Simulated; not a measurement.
# GeSiNH6Cl at 3 levels of theory: results, times and hardware

GeSiNH6Cl (SMILES [SiH3][NH][GeH2][Cl]) has 10 atoms, and is taken here as neutral and with spin multiplicity 1. A run at the CCSD(T)/def2-SVP level (112 basis functions) needed 6.0 s, on 2 threads of an Intel Xeon 6975P-C (Granite Rapids). Every run below took under ten seconds.

Neighbour distances include: Ge–Cl 2.19 Å, Ge–N 1.83 Å, Si–N 1.75 Å, Ge–H 1.53 to 1.54 Å. Single points, run with an electronic-structure code. Hardware for each run: 2 threads of an Intel Xeon 6975P-C (Granite Rapids).

| Method | Basis | Energy (hartree) | Correlation energy (hartree) | Wall time | Notes |
| --- | --- | --- | --- | --- | --- |
| MP2 | def2-TZVPP (247 functions) | −2882.66055 | −0.78541 | 3.9 s | 20 frozen orbitals |
| CCSD(T) | def2-SVP (112 functions) | −2881.97350 | −0.69569 | 6.0 s | 20 frozen orbitals |

No cost ratio is given, since the runs differ in settings.

Another geometry was used too. Neighbour distances include: Ge–Cl 2.09 Å, Ge–N 1.81 Å, Si–N 1.74 Å, Ge–H 1.51 to 1.52 Å. Single point, run with an electronic-structure code. Settings: def2-SVP (112 functions); no search from other starts. r²SCAN-D4 took 1.1 s on 2 threads of an Intel Xeon 6975P-C (Granite Rapids). Result: energy −2884.48306 hartree, HOMO–LUMO gap 5.99 eV.

The CCSD(T)/def2-SVP run was launched with `dft run input.yaml --threads 2 --pin off --max-ram 4350MiB --events-out events.jsonl --progress --plain --runs-dir runs`.

Each time is the wall time of a single run on a shared host, where other jobs can slow it. The program was a development build of December 2026, and later builds may differ in speed. Unless noted, its times include a search for a lower state from other starts. Results belong to these settings; their convergence is not shown here.
